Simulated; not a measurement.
# CH7BGaN: results and run times by method

CH7BGaN (SMILES BN[CH2][GaH2]) has 11 atoms, and is taken here as neutral and with spin multiplicity 3, which need not be its ground state. A run at the B3LYP-D3(BJ)/aug-cc-pVTZ level (358 basis functions) took 2.1 min, on 4 threads of an Arm Neoverse V2.

Neighbour distances include: Ga–C 1.99 Å, C–N 1.45 Å, B–N 1.38 Å, Ga–H 1.57 Å. Single points, computed with an electronic-structure code. Each one ran with 4 threads of an Arm Neoverse V2.
- r²SCAN (def2-TZVPP, 239 functions; unrestricted): 20 s; energy −2046.58997 hartree
- B3LYP-D3(BJ) (aug-cc-pVTZ, 358 functions; restricted open-shell; also forces): 2.1 min; energy −2046.78123 hartree, dipole 4.48 D

No cost ratio is given, since the runs differ in settings.

The B3LYP-D3(BJ)/aug-cc-pVTZ run was launched with `dft run in.yaml --threads 4 --pin off --events-out ev --progress --plain --max-ram 10444MiB`.

Each time is the wall time of a single run on a host shared with other jobs, which makes it rough. The times of the program are those of a development build of December 2026. Unless noted, its times include a search for a lower state from other starts. Results belong to these settings; their convergence is not shown here.
